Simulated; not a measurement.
How long does RPA@PBE take for Rb2F3?

Rb2F3 has 5 atoms, and is taken here with a charge of −1 and with spin multiplicity 3, which need not be its ground state. A run at the RPA@PBE/def2-TZVPD level (186 basis functions) finished in 16 s, on 2 threads of an Arm Neoverse V2, building on an earlier run.

Neighbour distances: Rb–Rb 4.04 Å, Rb–F 2.50 to 2.71 Å. Single points, run with an electronic-structure code. Settings: unrestricted; no search from other starts. Each one ran with 2 threads of an Arm Neoverse V2.

Method     Basis                       Energy (hartree)  Correlation energy (hartree)  Wall time  Notes
LDA        def2-TZVPD (186 functions)  −345.86573        –                             4.4 s      core potential; started from an earlier run
PBE-D4     def2-TZVPD (186 functions)  −347.68474        –                             11 s       core potential; started from an earlier run
r²SCAN-D4  def2-TZVPD (186 functions)  −347.85930        –                             37 s       core potential; started from an earlier run
HF         STO-3G (59 functions)       −6109.01843       –                             1.6 s
B3LYP-D4   def2-TZVPD (186 functions)  −347.97561        –                             25 s       core potential; started from an earlier run
LC-ωPBE    def2-TZVPD (186 functions)  −347.80124        –                             23 s       core potential; started from an earlier run
PBE0-D4    def2-TZVPD (186 functions)  −347.64105        –                             24 s       core potential; started from an earlier run
RPA@PBE    def2-TZVPD (186 functions)  −347.53580        −1.56725                      16 s       3 frozen orbitals; core potential; started from an earlier run

No ratio to PBE-D4/def2-TZVPD is drawn for the higher levels, because of a start from an earlier run. The highest filled level lies above zero in at least one run, where the extra charge is then held only by the finite basis.

The RPA@PBE/def2-TZVPD run was launched with:
    dft run in.yaml --threads 2 --pin off --events-out ev --progress --plain --max-ram 4352MiB

Times are wall-clock times, each measured once on a host shared with other jobs, which makes it rough. The program was a development build of December 2026, and later builds may differ in speed. Results belong to these settings; their convergence is not shown here.
